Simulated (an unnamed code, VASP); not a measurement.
# How long does r²SCAN take for CaTiBiP3O12?

The system is a periodic cell of composition CaTiBiP3O12. A run at the r²SCAN level (36 atoms, 3×3×3 k mesh) needed 4.2 min in the unnamed code, on 1 thread of an Arm Neoverse V1.

Cell: 36 atoms, space group R3c, edges of 9.085 Å, angles of 59.9°, 14.69 Å³ per atom. Single points with forces, stress, populations and field gradients, run with the unnamed code. Settings: a 3×3×3 k mesh; no spin polarisation. Each one ran with 1 thread of an Arm Neoverse V1.

| Method | Basis | Gap (eV) | Pressure (GPa) | Largest force (eV/Å) | Wall time |
| --- | --- | --- | --- | --- | --- |
| PBE | PAW, 420 eV | 1.16 | 0.1 | 0.240 | 2.2 min |
| r²SCAN | PAW, 500 eV | 1.25 | −4.3 | 0.521 | 4.2 min |

No cost ratio is given, since the runs differ in settings.

The cell is the same as above. Single point with forces, stress and field gradients, run with VASP 6.6.1. Settings: plane waves to 580 eV with PAW (Bi_d, Ca_sv, O, P, Ti_sv); a 3×3×3 k mesh; no spin polarisation. r²SCAN result: gap 1.26 eV, pressure −4.8 GPa, largest force 0.703 eV/Å.

The forces show that the atoms are well away from equilibrium.

The r²SCAN (unnamed code) run was launched with `dft run input.yaml --threads 1 --pin off --max-ram 2560MiB --backend cpu --events-out ev --progress --plain --runs-dir out`.

Each time is the wall time of a single run on a host shared with other jobs, which makes it rough. The unnamed code was a development build of December 2026, and later builds may differ in speed. Gaps are read on the k mesh, which can miss the band edges. Results belong to these settings; their convergence is not shown here.
